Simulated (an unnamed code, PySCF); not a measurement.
What PBE cost for C5H7B

C5H7B (SMILES C#CC(=C)BC) has 13 atoms, and is taken here as neutral and with spin multiplicity 1. A run at the CCSD(T)/def2-SVP level (119 basis functions) finished in the unnamed code, on 2 threads of an Intel Xeon at 2.7 GHz.

Neighbour distances: C–C 1.21 to 1.43 Å, B–C 1.56 to 1.57 Å, C–H 1.07 to 1.11 Å, B–H 1.21 Å. NMR calculations, computed with PySCF 2.14.0 (with in-house routines). Settings: pcSseg-1 (137 functions); density fitting. Each run used 1 thread of an Arm Neoverse V1.

Method  Mean C shielding (ppm)  Mean H shielding (ppm)  HOMO–LUMO gap (eV)  Wall time
KT3     90.9                    27.48                   3.39                17 s
PBE     79.4                    27.20                   3.34                17 s
B3LYP   79.0                    27.50                   4.89                11 s
B97-2   85.8                    27.46                   5.04                11 s
PBE0    83.5                    27.28                   5.30                11 s

At the same numerical settings on the same kind of machine, PBE0 took about 0.64 times as long as PBE. A ratio under one can come from fewer iterations or a quieter host.

Another geometry was used too. Neighbour distances: C–C 1.22 to 1.43 Å, B–C 1.56 to 1.57 Å, C–H 1.07 to 1.11 Å, B–H 1.21 Å. Single points, run with the unnamed code. Each one ran with 2 threads of an Intel Xeon at 2.7 GHz.

Method   Basis                       Energy (hartree)  Correlation energy (hartree)  Notes
MP2      def2-TZVPP (284 functions)  −218.98789        −0.89316                      6 frozen orbitals
CCSD(T)  def2-SVP (119 functions)    −218.67988        −0.82461                      6 frozen orbitals

Another geometry was used too. Neighbour distances: C–C 1.20 to 1.42 Å, B–C 1.56 to 1.57 Å, C–H 1.05 to 1.09 Å, B–H 1.17 Å. Single point, run with the unnamed code. Settings: def2-SVP (119 functions); no search from other starts. r²SCAN-D4 result: energy −219.18764 hartree.

The CCSD(T)/def2-SVP run was launched with:
    dft run input.yaml --threads 2 --pin off --max-ram 4350MiB --events-out events.jsonl --progress --plain --runs-dir runs

Times are wall-clock times, each measured once on a shared host, where other jobs can slow it. The results hold for the settings shown, and need not be converged.
